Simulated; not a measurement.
# What HF and r²SCAN cost for GaSiNHCl2

GaSiNHCl2 (SMILES [SiH]=[N][Ga]([Cl])[Cl]) has 6 atoms, and is taken here as neutral and with spin multiplicity 2. A run at the r²SCAN-D4/def2-SVP level (105 basis functions) finished in 1.9 s, on 2 threads of an Intel Xeon 6975P-C (Granite Rapids).

Neighbour distances: Ga–Cl 2.08 to 2.10 Å, Ga–N 1.85 Å, Si–N 1.63 Å, Si–H 1.47 Å. Single points, computed with an electronic-structure code. Settings: unrestricted. Each run used 2 threads of an Intel Xeon 6975P-C (Granite Rapids).

| Method | Basis | Energy (hartree) | Wall time | Notes |
| --- | --- | --- | --- | --- |
| r²SCAN-D4 | def2-SVP (105 functions) | −3189.38348 | 1.9 s | no search from other starts |
| HF | STO-3G (51 functions) | −3150.06061 | 5.1 s |  |

No cost ratio is given, since the runs differ in settings.

The r²SCAN-D4/def2-SVP run was launched with `dft run input.yaml --threads 2 --pin off --max-ram 4350MiB --events-out events.jsonl --progress --plain --runs-dir runs`.

Each time is the wall time of a single run on a shared host, where other jobs can slow it. The times of the program are those of a development build of December 2026. Unless noted, its times include a search for a lower state from other starts. Results belong to these settings; their convergence is not shown here.
